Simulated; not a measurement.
# What PBE and CCSD(T) cost for CH4BrFGe

CH4BrFGe (SMILES F[CH2][GeH2][Br]) has 8 atoms, and is taken here as neutral and with spin multiplicity 1. A run at the CCSD(T)/def2-TZVPP level (214 basis functions) finished in 2.3 min, on 4 threads of an Arm Neoverse V2. Every run below took under five minutes.

Neighbour distances include: Ge–Br 2.31 Å, Ge–C 1.97 Å, C–F 1.38 Å, Ge–H 1.53 Å. Single points, run with an electronic-structure code. Each one ran with 4 threads of an Arm Neoverse V2.

| Method | Basis | Energy (hartree) | Correlation energy (hartree) | HOMO–LUMO gap (eV) | Dipole (D) | Wall time | Notes |
| --- | --- | --- | --- | --- | --- | --- | --- |
| PBE-D4 | def2-TZVPP (214 functions) | −4790.75280 | – | 5.40 | 0.54 | 1.8 s | also forces |
| r²SCAN-D4 | def2-TZVPP (214 functions) | −4791.51391 | – | 6.00 | 0.54 | 3.7 s | also forces |
| PBE0-D4 | def2-TZVPP (214 functions) | −4790.90354 | – | 7.62 | – | 2.7 s |  |
| ωB97M-V | def2-TZVPP (214 functions) | −4791.29090 | – | 11.72 | 0.48 | 9.5 s | also forces |
| ωB97X-V | def2-TZVPP (214 functions) | −4791.13306 | – | 12.06 | – | 6.5 s |  |
| B2PLYP | def2-TZVPP (214 functions) | −4790.75874 | – | – | – | 4.1 s | 20 frozen orbitals |
| MP2 | def2-QZVPP (412 functions) | −4789.17679 | −1.56841 | – | – | 17 s | 20 frozen orbitals |
| CCSD(T) | def2-TZVPP (214 functions) | −4788.51855 | −1.00772 | – | – | 2.3 min | 20 frozen orbitals |

With matching settings and hardware, r²SCAN-D4/def2-TZVPP took about 2.1 times as long as PBE-D4/def2-TZVPP, and ωB97M-V/def2-TZVPP about 5.4 times. No ratio to PBE-D4/def2-TZVPP is drawn for the other higher levels, since the runs differ in settings.

The CCSD(T)/def2-TZVPP run was launched with `dft run in.yaml --threads 4 --pin off --events-out ev --progress --plain --max-ram 10444MiB`.

Each time is the wall time of a single run on a host shared with other jobs, which makes it rough. The program was a development build of December 2026, and later builds may differ in speed. Unless noted, its times include a search for a lower state from other starts. The results hold for the settings shown, and need not be converged.
